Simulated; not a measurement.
# SiNH3Cl: results and run times by method

SiNH3Cl has 6 atoms, and is taken here as neutral and with spin multiplicity 2. A run at the CCSD(T)/def2-SVP level (65 basis functions) finished in 3.6 s, on 1 thread of an Arm Neoverse V2. Every run below took under ten seconds.

Neighbour distances: Si–Cl 2.09 Å, Si–N 1.72 Å, Si–H 1.50 Å, N–H 1.02 Å. Single points, computed with an electronic-structure code. Settings: def2-SVP (65 functions); unrestricted. Each run used 1 thread of an Arm Neoverse V2.

| Method | Energy (hartree) | Correlation energy (hartree) | Wall time | Notes |
| --- | --- | --- | --- | --- |
| PBE | −805.58537 | – | 1.6 s |  |
| SVWN5 | −802.88633 | – | 0.84 s |  |
| r²SCAN | −805.91080 | – | 4.2 s |  |
| HF | −804.38550 | – | 0.50 s |  |
| B3LYP | −806.02660 | – | 2.1 s |  |
| PBE0-D4 | −805.66099 | – | 2.0 s |  |
| ωB97M-V | −805.92293 | – | 9.3 s |  |
| B2PLYP | −805.65817 | – | 2.1 s | 11 frozen orbitals |
| MP2 | −804.76859 | −0.38309 | 0.52 s | 11 frozen orbitals |
| CCSD(T) | −804.81350 | −0.42800 | 3.6 s | 11 frozen orbitals |

No ratio to PBE is drawn for the higher levels, because of different settings or searches for a lower state. MP2 gives 90 % of the correlation energy of CCSD(T).

The CCSD(T) run was launched with `dft run run.yaml --threads 1 --pin off --max-ram 3480MiB --events-out events.jsonl --progress --plain --runs-dir runs`.

Each time is the wall time of a single run on a host shared with other jobs, which makes it rough. The program was a development build of December 2026, and later builds may differ in speed. Unless noted, its times include a search for a lower state from other starts. Results belong to these settings; their convergence is not shown here.
